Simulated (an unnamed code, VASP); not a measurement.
# What HSE06 cost for Ga6Sb6

The system is a slab of composition Ga6Sb6. A run at the HSE06 level (12 atoms, 4×3×1 k mesh) took 52 s in the unnamed code, on one NVIDIA H100 GPU and 2 threads of an AMD EPYC 7R13 (Zen 3).

Cell: 12 atoms, edges of 4.323, 6.113 and 23.807 Å, angles of 90°. Single point with forces, populations and analysis of states, run with the unnamed code. Settings: plane waves to 420 eV with PAW; a 4×3×1 k mesh; no spin polarisation. HSE06 took 52 s on one NVIDIA H100 GPU and 2 threads of an AMD EPYC 7R13 (Zen 3). Result: gap 1.10 eV, largest force 0.081 eV/Å.

Another structure of this composition, at the start: 12 atoms, edges of 4.337, 6.133 and 24.842 Å, angles of 90°. Relaxation of the atoms, run with the unnamed code. Further output: fields on a grid. Settings: plane waves to 500 eV with PAW (an earlier set); a 6×4×1 k mesh; no spin polarisation. r²SCAN took 4.4 min on 4 threads of an AMD EPYC 7R43 (Zen 3). Result: gap 0.73 eV.

Cell: 12 atoms, edges of 4.323, 6.113 and 23.807 Å, angles of 90°. Single point with forces and stress, run with VASP 6.6.1. Settings: plane waves to 400 eV with PAW (Ga_d, Sb); a 6×4×1 k mesh; no spin polarisation; PBEsol. Result: gap 0.44 eV, largest force 0.037 eV/Å.

The HSE06 run was launched with `dft run in.yaml --threads 2 --pin off --max-ram 61750MiB --runs-dir r --events-out ev --progress --plain --backend cuda --devices 0, --max-vram 37GiB`.

Times are wall-clock times, each measured once on a shared host, where other jobs can slow it. Other jobs may have used the GPU too. The unnamed code was a development build of December 2026, and later builds may differ in speed. Gaps lie between the cell's highest filled and lowest empty level on the k mesh. Results belong to these settings; their convergence is not shown here.
